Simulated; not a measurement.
# What LC-ωPBE and PBE0 cost for CdSiH4O2

CdSiH4O2 has 8 atoms, and is taken here with a charge of −1 and with spin multiplicity 2. A run at the PBE0/def2-TZVPD level (199 basis functions) took 5.7 s, on 2 threads of an Intel Xeon Platinum 8488C (Sapphire Rapids). Every run below took under a minute.

Neighbour distances: Cd–O 1.95 Å, Si–O 1.62 Å, Si–H 1.49 Å, O–H 0.96 Å. Single point with forces, run with an electronic-structure code. Settings: STO-3G (50 functions); restricted open-shell. LC-ωPBE took 16 s on 4 threads of an Arm Neoverse V1. Result: energy −5849.40004 hartree.

Another geometry was used too. Neighbour distances: Cd–O 1.95 to 1.96 Å, Si–O 1.64 Å, Si–H 1.49 to 1.50 Å, O–H 0.96 Å. Single point, run with an electronic-structure code. Settings: def2-TZVPD (199 functions); unrestricted; no search from other starts; core potential. PBE0 took 5.7 s on 2 threads of an Intel Xeon Platinum 8488C (Sapphire Rapids). Result: energy −609.94918 hartree.

The PBE0/def2-TZVPD run was launched with `dft run input.yaml --threads 2 --pin off --max-ram 5220MiB --events-out events.jsonl --progress --plain --runs-dir runs`.

Each time is the wall time of a single run on a host shared with other jobs, which makes it rough. The times of the program are those of a development build of December 2026. Unless noted, its times include a search for a lower state from other starts. Results belong to these settings; their convergence is not shown here.
